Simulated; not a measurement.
Al2SiH6 at 3 levels of theory: results, times and hardware

Al2SiH6 (SMILES [AlH+][AlH2-][SiH3]) has 9 atoms, and is taken here as neutral and with spin multiplicity 1. A run at the CCSD(T)/def2-TZVP level (147 basis functions) finished in 28 s, on 1 thread of an Intel Xeon at 2.5 GHz (Skylake/Cascade Lake).

Neighbour distances: Al–Si 2.51 Å, Al–Al 2.64 Å, Si–H 1.51 to 1.56 Å, Al–H 1.60 to 1.62 Å. Single points, run with an electronic-structure code. Each run used 1 thread of an Intel Xeon at 2.5 GHz (Skylake/Cascade Lake).

Method   Basis                       Energy (hartree)  Correlation energy (hartree)  HOMO–LUMO gap (eV)  Dipole (D)  Wall time  Notes
PBE0     def2-TZVPD (183 functions)  −777.56293        –                             3.94                2.17        16 s       also forces
CCSD(T)  def2-TZVP (147 functions)   −776.56993        −0.35033                      –                   –           28 s       15 frozen orbitals

No ratio is drawn from the two times, since the runs differ in settings.

Another geometry was used too. Neighbour distances: Al–Si 2.43 Å, Al–Al 2.56 Å, Si–H 1.48 to 1.49 Å, Al–H 1.62 Å. Single point, computed with an electronic-structure code. Settings: def2-SVP (84 functions); no search from other starts. r²SCAN-D4 took 3.9 s on 1 thread of an Intel Xeon at 2.5 GHz (Skylake/Cascade Lake). Result: energy −777.53991 hartree, HOMO–LUMO gap 2.25 eV.

The CCSD(T)/def2-TZVP run was launched with:
    dft run input.yaml --threads 1 --pin off --max-ram 2610MiB --events-out events.jsonl --progress --plain --runs-dir runs

Times are wall-clock times, each measured once on a shared host, where other jobs can slow it. The program was a development build of December 2026, and later builds may differ in speed. Unless noted, its times include a search for a lower state from other starts. The results hold for the settings shown, and need not be converged.
